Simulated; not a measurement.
# The cost of calculations on CHClGe

CHClGe (SMILES Cl[CH]=[Ge]) has 4 atoms, and is taken here as neutral and with spin multiplicity 3, which need not be its ground state. A run at the CCSD(T)/def2-TZVPP level (135 basis functions) needed 70 s, on 2 threads of an Arm Neoverse V1. Every run below took under five minutes.

Neighbour distances: Ge–C 1.96 Å, C–Cl 1.71 Å, C–H 1.09 Å. Single points, run with an electronic-structure code. Settings: unrestricted. Each one ran with 2 threads of an Arm Neoverse V1.

| Method | Basis | Energy (hartree) | Wall time | Notes |
| --- | --- | --- | --- | --- |
| r²SCAN-D4 | def2-SVP (69 functions) | −2575.31330 | 1.9 s | no search from other starts |
| HF | STO-3G (33 functions) | −2544.19946 | 0.45 s |  |

No ratio is drawn from the two times, since the runs differ in settings.

Another geometry was used too. Neighbour distances: Ge–C 1.95 Å, C–Cl 1.72 Å, C–H 1.09 Å. Single point, computed with an electronic-structure code. Settings: def2-TZVPP (135 functions); unrestricted. CCSD(T) (15 frozen orbitals) took 70 s on 2 threads of an Arm Neoverse V1. Result: energy −2573.85283 hartree, correlation energy −0.58864 hartree.

Another geometry was used too. Neighbour distances: Ge–C 1.81 Å, C–Cl 1.77 Å, C–H 1.08 Å. Single point, run with an electronic-structure code. Settings: def2-TZVPD (146 functions); unrestricted. PBE0 took 6.9 s on 2 threads of an Arm Neoverse V1. Result: energy −2575.35856 hartree.

The CCSD(T)/def2-TZVPP run was launched with `dft run input.yaml --threads 2 --pin off --max-ram 4350MiB --events-out events.jsonl --progress --plain --runs-dir runs`.

Times are wall-clock times, each measured once on a host shared with other jobs, which makes it rough. The program was a development build of December 2026, and later builds may differ in speed. Unless noted, its times include a search for a lower state from other starts. The results hold for the settings shown, and need not be converged.
